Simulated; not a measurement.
# Timings for C3H7O: PBE, MP2 and more

C3H7O has 11 atoms, and is taken here with a charge of −1 and with spin multiplicity 1. A run at the MP2/def2-QZVPPD level (482 basis functions) finished in 24 s, on 8 threads of an Intel Xeon at 2.5 GHz (Skylake/Cascade Lake). Every run below took under five minutes.

Neighbour distances: C–O 1.32 Å, C–C 1.52 to 1.55 Å, C–H 1.10 to 1.14 Å. Single points, run with an electronic-structure code. Each run used 8 threads of an Intel Xeon at 2.5 GHz (Skylake/Cascade Lake).

| Method | Basis | Energy (hartree) | Correlation energy (hartree) | Wall time | Notes |
| --- | --- | --- | --- | --- | --- |
| LDA | def2-TZVPPD | −192.15559 | – | 1.8 s |  |
| PBE-D4 | def2-TZVPPD | −193.58103 | – | 2.6 s |  |
| r²SCAN-D4 | def2-TZVPPD | −193.70589 | – | 3.7 s |  |
| B3LYP-D4 | def2-TZVPPD | −193.84066 | – | 3.0 s |  |
| PBE0-D4 | def2-SVPD (139 functions) | −193.38838 | – | 1.2 s |  |
| ωB97M-V | def2-TZVPPD | −193.72162 | – | 6.7 s |  |
| B2PLYP | def2-TZVPPD | −193.65412 | – | 6.7 s | 4 frozen orbitals |
| MP2 | def2-QZVPPD (482 functions) | −193.42059 | −0.84656 | 24 s | 4 frozen orbitals |
| CCSD(T) | def2-TZVPPD | −193.42674 | −0.86119 | 94 s | 4 frozen orbitals |

On like hardware and at like settings, ωB97M-V/def2-TZVPPD took about 2.6 times as long as PBE-D4/def2-TZVPPD, B2PLYP/def2-TZVPPD about 2.6 times and CCSD(T)/def2-TZVPPD about 37 times. No ratio to PBE-D4/def2-TZVPPD is drawn for PBE0-D4/def2-SVPD or MP2/def2-QZVPPD, since the runs differ in settings.

The MP2/def2-QZVPPD run was launched with `dft run input.yaml --threads 8 --pin off --max-ram 22528MiB --backend cpu --events-out ev --progress --plain --runs-dir out`.

Times are wall-clock times, each measured once on a host shared with other jobs, which makes it rough. The times of the program are those of a development build of December 2026. Unless noted, its times include a search for a lower state from other starts. The results hold for the settings shown, and need not be converged.
